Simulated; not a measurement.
The cost of calculations on C9H8O2

C9H8O2 has 19 atoms, and is taken here with a charge of −1 and with spin multiplicity 2. A run at the B3LYP5/def2-TZVP level (389 basis functions) took 10 s, on one NVIDIA H100 GPU and 4 threads of an AMD EPYC 7R13 (Zen 3). Every run below took under a minute.

Neighbour distances: C–O 1.20 to 1.21 Å, C–C 1.38 to 1.52 Å, C–H 1.08 to 1.11 Å. Single point with forces, computed with an electronic-structure code. Settings: def2-TZVP (389 functions); unrestricted. B3LYP5 took 10 s on one NVIDIA H100 GPU and 4 threads of an AMD EPYC 7R13 (Zen 3). Result: energy −498.13114 hartree.

Another geometry was used too. Neighbour distances: C–O 1.15 to 1.16 Å, C–C 1.33 to 1.46 Å, C–H 1.04 to 1.06 Å. The geometry need not be a minimum. Single point, run with an electronic-structure code. Settings: ANO-RCC-VTZP (442 functions); unrestricted. r²SCAN+rVV10 took 31 s on one NVIDIA H100 GPU and 4 threads of an AMD EPYC 7R13 (Zen 3). Result: energy −498.22940 hartree.

The B3LYP5/def2-TZVP run was launched with:
    dft run in.yaml --threads 4 --pin off --events-out ev --progress --plain --max-ram 41984MiB --backend cuda --devices 0, --max-vram 37GiB

Each time is the wall time of a single run on a shared host, where other jobs can slow it. Other jobs may have used the GPU too. The times of the program are those of a development build of December 2026. Unless noted, its times include a search for a lower state from other starts. The results hold for the settings shown, and need not be converged.
